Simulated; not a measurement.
# Timings for MgCl2: PBE, CCSD(T) and more

MgCl2 has 3 atoms, and is taken here with a charge of +1 and with spin multiplicity 2. A run at the CCSD(T)/def2-TZVPP level (116 basis functions) needed 5.5 s, on 4 threads of an Arm Neoverse V2, building on an earlier run. Every run below took under ten seconds.

Neighbour distances: Cl–Cl 2.01 Å, Mg–Cl 2.74 to 2.78 Å. Single points, run with an electronic-structure code. Settings: unrestricted; no search from other starts; started from an earlier run. Each run used 4 threads of an Arm Neoverse V2.

| Method | Basis | Energy (hartree) | Correlation energy (hartree) | Wall time | Notes |
| --- | --- | --- | --- | --- | --- |
| PBE-D4 | def2-TZVP (106 functions) | −1119.70974 | – | 1.1 s | also forces |
| r²SCAN-D4 | def2-TZVP (106 functions) | −1120.11272 | – | 2.1 s |  |
| CAM-B3LYP-D4 | def2-TZVP (106 functions) | −1120.22491 | – | 1.1 s |  |
| PBE0-D4 | def2-TZVP (106 functions) | −1119.79536 | – | 1.1 s |  |
| r²SCAN0-D4 | def2-TZVP (106 functions) | −1120.09797 | – | 2.2 s |  |
| CCSD(T) | def2-TZVPP (116 functions) | −1118.96279 | −0.60739 | 5.5 s | 11 frozen orbitals |

No ratio to PBE-D4/def2-TZVP is drawn for the higher levels, since the runs differ in settings.

The CCSD(T)/def2-TZVPP run was launched with `dft run in.yaml --threads 4 --pin off --events-out ev --progress --plain --max-ram 3916MiB`.

Each time is the wall time of a single run on a shared host, where other jobs can slow it. The program was a development build of December 2026, and later builds may differ in speed. The results hold for the settings shown, and need not be converged.
